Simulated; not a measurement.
C2H5IO: results and run times by method

C2H5IO (SMILES CC(O)I) has 9 atoms, and is taken here as neutral and with spin multiplicity 1. A run at the CCSD(T)/def2-TZVPP level (213 basis functions) took 85 s, on 4 threads of an AMD EPYC 7B13 (Zen 3).

Neighbour distances include: C–I 2.22 Å, C–O 1.37 Å, C–C 1.50 Å, O–H 0.96 Å. Single points, run with an electronic-structure code. Settings: core potential. Hardware for each run: 4 threads of an AMD EPYC 7B13 (Zen 3).

Method        Basis                       Energy (hartree)  Correlation energy (hartree)  HOMO–LUMO gap (eV)  Dipole (D)  Wall time  Notes
BLYP-D4       def2-TZVPP (213 functions)  −452.12074        –                             4.14                –           1.3 s
revPBE-D4     def2-TZVPP (213 functions)  −452.23241        –                             4.24                –           1.2 s
B97M-V        def2-TZVPP (213 functions)  −452.17963        –                             4.76                –           5.5 s
r²SCAN-D4     def2-TZVPP (213 functions)  −452.25031        –                             4.68                2.64        2.8 s      also forces
CAM-B3LYP-D4  def2-TZVPP (213 functions)  −452.15549        –                             8.59                –           2.3 s
HSE06-D4      def2-TZVPP (213 functions)  −452.04978        –                             5.50                –           2.0 s
PBE0-D4       def2-TZVPP (213 functions)  −452.05981        –                             6.27                –           2.4 s
PBE-QIDH      def2-TZVPP (213 functions)  −451.88033        –                             –                   –           3.8 s      7 frozen orbitals
MP2           def2-QZVPP (403 functions)  −451.54099        −1.30452                      –                   –           16 s       7 frozen orbitals
RPA@PBE       def2-TZVPP (213 functions)  −451.75387        −1.56999                      –                   –           3.7 s      7 frozen orbitals
CCSD(T)       def2-TZVPP (213 functions)  −451.34650        −1.11850                      –                   –           85 s       7 frozen orbitals

On like hardware and at like settings, PBE-QIDH/def2-TZVPP took about 2.9 times as long as BLYP-D4/def2-TZVPP, RPA@PBE/def2-TZVPP about 2.9 times and CCSD(T)/def2-TZVPP about 65 times. No ratio to BLYP-D4/def2-TZVPP is drawn for r²SCAN-D4/def2-TZVPP or MP2/def2-QZVPP, since the runs differ in settings.

The CCSD(T)/def2-TZVPP run was launched with:
    dft run in.yaml --threads 4 --pin off --events-out ev --progress --plain --max-ram 10444MiB

Times are wall-clock times, each measured once on a shared host, where other jobs can slow it. The times of the program are those of a development build of December 2026. Unless noted, its times include a search for a lower state from other starts. Results belong to these settings; their convergence is not shown here.
